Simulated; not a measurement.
Timings for C2BeSe2: r²SCAN and PBE0

C2BeSe2 has 5 atoms, and is taken here as neutral and with spin multiplicity 3, which need not be its ground state. A run at the PBE0/def2-TZVPD level (210 basis functions) finished in 99 s, on 1 thread of an AMD EPYC (Zen 3). Every run below took under five minutes.

Neighbour distances: C–Se 1.87 Å, Be–Se 2.14 Å, C–C 1.27 Å, Be–C 1.80 Å. Single point, computed with an electronic-structure code. Settings: def2-TZVPD (210 functions); unrestricted. PBE0 took 99 s on 1 thread of an AMD EPYC (Zen 3). Result: energy −4893.30413 hartree.

Another geometry was used too. Neighbour distances: C–Se 1.82 Å, Be–Se 2.12 Å, C–C 1.23 Å, Be–C 2.00 Å. Single point, computed with an electronic-structure code. Settings: def2-SVP (101 functions); unrestricted; no search from other starts. r²SCAN-D4 took 18 s on 1 thread of an AMD EPYC (Zen 3). Result: energy −4893.21961 hartree.

The PBE0/def2-TZVPD run was launched with:
    dft run input.yaml --threads 1 --pin off --max-ram 2610MiB --events-out events.jsonl --progress --plain --runs-dir runs

Times are wall-clock times, each measured once on a shared host, where other jobs can slow it. The program was a development build of December 2026, and later builds may differ in speed. Unless noted, its times include a search for a lower state from other starts. The results hold for the settings shown, and need not be converged.
